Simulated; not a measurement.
What PBE and CCSD(T) cost for SiH4SO

SiH4SO (SMILES OS[SiH3]) has 7 atoms, and is taken here as neutral and with spin multiplicity 1. A run at the CCSD(T)/def2-TZVPP level (171 basis functions) needed 43 s, on 2 threads of an Arm Neoverse N1. Every run below took under a minute.

Neighbour distances: Si–S 2.14 Å, S–O 1.68 Å, Si–H 1.48 to 1.49 Å, O–H 0.96 Å. Single points, run with an electronic-structure code. Settings: def2-TZVPP (171 functions). Each run used 2 threads of an Arm Neoverse N1.

Method     Energy (hartree)  Correlation energy (hartree)  HOMO–LUMO gap (eV)  Wall time  Notes
PBE-D4     −764.95759        –                             –                   2.5 s
r²SCAN-D4  −765.26451        –                             –                   5.5 s
B3LYP-D4   −765.40757        –                             –                   3.6 s
PBE0-D4    −765.01650        –                             6.10                3.5 s
ωB97M-V    −765.28278        –                             –                   13 s
CCSD(T)    −764.30591        −0.60707                      –                   43 s       11 frozen orbitals

With matching settings and hardware, r²SCAN-D4 took about 2.2 times as long as PBE-D4, ωB97M-V about 5.1 times and CCSD(T) about 17 times.

The CCSD(T) run was launched with:
    dft run in.yaml --threads 2 --pin off --events-out ev --progress --plain --max-ram 4352MiB

Times are wall-clock times, each measured once on a shared host, where other jobs can slow it. The program was a development build of December 2026, and later builds may differ in speed. Unless noted, its times include a search for a lower state from other starts. Results belong to these settings; their convergence is not shown here.
